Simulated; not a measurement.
# How long does CCSD(T) take for CH2FGe?

CH2FGe (SMILES [CH2]=[Ge+][F]) has 5 atoms, and is taken here with a charge of +1 and with spin multiplicity 3, which need not be its ground state. A run at the CCSD(T)/def2-TZVPP level (138 basis functions) finished in 5.2 min, on 1 thread of an AMD EPYC (Zen 3). Every run below took under ten minutes.

Neighbour distances: Ge–F 1.70 Å, Ge–C 1.93 Å, C–H 1.10 Å. Single point, computed with an electronic-structure code. Settings: def2-TZVPP (138 functions); unrestricted. CCSD(T) (11 frozen orbitals) took 5.2 min on 1 thread of an AMD EPYC (Zen 3). Result: energy −2214.19990 hartree, correlation energy −0.62357 hartree.

Another geometry was used too. Neighbour distances: Ge–F 1.71 Å, Ge–C 1.93 Å, C–H 1.11 Å. Single point, computed with an electronic-structure code. Settings: def2-SVP (70 functions); unrestricted; no search from other starts. r²SCAN-D4 took 5.4 s on 1 thread of an AMD EPYC (Zen 3). Result: energy −2215.28993 hartree.

The CCSD(T)/def2-TZVPP run was launched with `dft run input.yaml --threads 1 --pin off --max-ram 2610MiB --events-out events.jsonl --progress --plain --runs-dir runs`.

Each time is the wall time of a single run on a shared host, where other jobs can slow it. The program was a development build of December 2026, and later builds may differ in speed. Unless noted, its times include a search for a lower state from other starts. Results belong to these settings; their convergence is not shown here.
